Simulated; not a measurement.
# How long does CCSD(T) take for C2H5ClO?

C2H5ClO (SMILES CC(O)Cl) has 9 atoms, and is taken here as neutral and with spin multiplicity 1. A run at the CCSD(T)/def2-TZVPP level (205 basis functions) needed 2.5 min, on 2 threads of an Arm Neoverse N1. Every run below took under five minutes.

Neighbour distances include: C–Cl 1.83 Å, C–O 1.37 Å, C–C 1.51 Å, O–H 0.96 Å. Single points, run with an electronic-structure code. Hardware for each run: 2 threads of an Arm Neoverse N1.

| Method | Basis | Energy (hartree) | Correlation energy (hartree) | HOMO–LUMO gap (eV) | Dipole (D) | Wall time | Notes |
| --- | --- | --- | --- | --- | --- | --- | --- |
| LDA | def2-TZVPP (205 functions) | −611.95702 | – | 6.49 | – | 2.1 s |  |
| BLYP-D4 | def2-TZVPP (205 functions) | −614.67924 | – | 6.49 | – | 3.8 s |  |
| B97M-V | def2-TZVPP (205 functions) | −614.58524 | – | 7.34 | – | 19 s |  |
| r²SCAN-D4 | def2-TZVPP (205 functions) | −614.61251 | – | 7.26 | 2.30 | 9.5 s | also forces |
| HSE06-D4 | def2-TZVPP (205 functions) | −614.38836 | – | 8.29 | – | 6.0 s |  |
| LC-ωPBE | def2-TZVPP (205 functions) | −614.51221 | – | 14.17 | – | 4.6 s |  |
| PBE0-D4 | def2-TZVPP (205 functions) | −614.40463 | – | 9.08 | – | 5.5 s |  |
| PBE-QIDH | def2-TZVPP (205 functions) | −614.29566 | – | – | – | 10 s | 8 frozen orbitals |
| MP2 | def2-QZVPP (391 functions) | −613.94920 | −0.84252 | – | – | 36 s | 8 frozen orbitals |
| RPA@PBE | def2-TZVPP (205 functions) | −614.30587 | −1.26384 | – | – | 9.0 s | 8 frozen orbitals |
| CCSD(T) | def2-TZVPP (205 functions) | −613.93750 | −0.85090 | – | – | 2.5 min | 8 frozen orbitals |

With matching settings and hardware, PBE-QIDH/def2-TZVPP took about 4.7 times as long as LDA/def2-TZVPP, RPA@PBE/def2-TZVPP about 4.2 times and CCSD(T)/def2-TZVPP about 69 times. No ratio to LDA/def2-TZVPP is drawn for r²SCAN-D4/def2-TZVPP or MP2/def2-QZVPP, since the runs differ in settings.

The CCSD(T)/def2-TZVPP run was launched with `dft run in.yaml --threads 2 --pin off --events-out ev --progress --plain --max-ram 4352MiB`.

Each time is the wall time of a single run on a shared host, where other jobs can slow it. The times of the program are those of a development build of December 2026. Unless noted, its times include a search for a lower state from other starts. Results belong to these settings; their convergence is not shown here.
